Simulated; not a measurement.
# The cost of calculations on C2H3MgSi

C2H3MgSi (SMILES [CH]1[CH][Si][MgH]1) has 7 atoms, and is taken here as neutral and with spin multiplicity 2. A run at the r²SCAN-D4/def2-SVP level (79 basis functions) needed 6.3 s, on 1 thread of an Arm Neoverse V1. Every run below took under ten seconds.

Neighbour distances include: Mg–Si 2.57 Å, Si–C 1.88 Å, Mg–C 2.12 Å, C–C 1.35 Å. Single points, run with an electronic-structure code. Settings: unrestricted. Each one ran with 1 thread of an Arm Neoverse V1.

| Method | Basis | Energy (hartree) | Wall time | Notes |
| --- | --- | --- | --- | --- |
| r²SCAN-D4 | def2-SVP (79 functions) | −567.11727 | 6.3 s | no search from other starts |
| HF | STO-3G (31 functions) | −559.10906 | 0.62 s |  |

No ratio is drawn from the two times, since the runs differ in settings.

The r²SCAN-D4/def2-SVP run was launched with `dft run input.yaml --threads 1 --pin off --max-ram 2610MiB --events-out events.jsonl --progress --plain --runs-dir runs`.

Times are wall-clock times, each measured once on a shared host, where other jobs can slow it. The times of the program are those of a development build of December 2026. Unless noted, its times include a search for a lower state from other starts. Results belong to these settings; their convergence is not shown here.
